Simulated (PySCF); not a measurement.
# C5H8FO2: results and run times by method

C5H8FO2 (SMILES CC(C)=CC([O-])(O)F) has 16 atoms, and is taken here with a charge of −1 and with spin multiplicity 1. A run at the ωB97X-D3(BJ)/def2-SVPD level (233 basis functions) took 8.1 s in PySCF, on 1 thread of an AMD EPYC 9R45 (Zen 5). Every run below took under a minute.

Neighbour distances include: C–F 1.55 Å, C–O 1.26 to 1.43 Å, C–C 1.34 to 1.52 Å, O–H 0.97 Å. Single points, computed with PySCF 2.14.0 (with in-house routines). Settings: density fitting. Each one ran with 1 thread of an AMD EPYC 9R45 (Zen 5).

| Method | Basis | Energy (hartree) | HOMO–LUMO gap (eV) | Wall time |
| --- | --- | --- | --- | --- |
| PBE | aug-pcseg-1 (256 functions) | −445.12173 | 2.44 | 33 s |
| ωB97X-D3(BJ) | def2-SVPD (233 functions) | −445.51552 | 9.58 | 8.1 s |

No ratio is drawn from the two times, since the runs differ in settings.

Each time is the wall time of a single run on a shared host, where other jobs can slow it. Results belong to these settings; their convergence is not shown here.
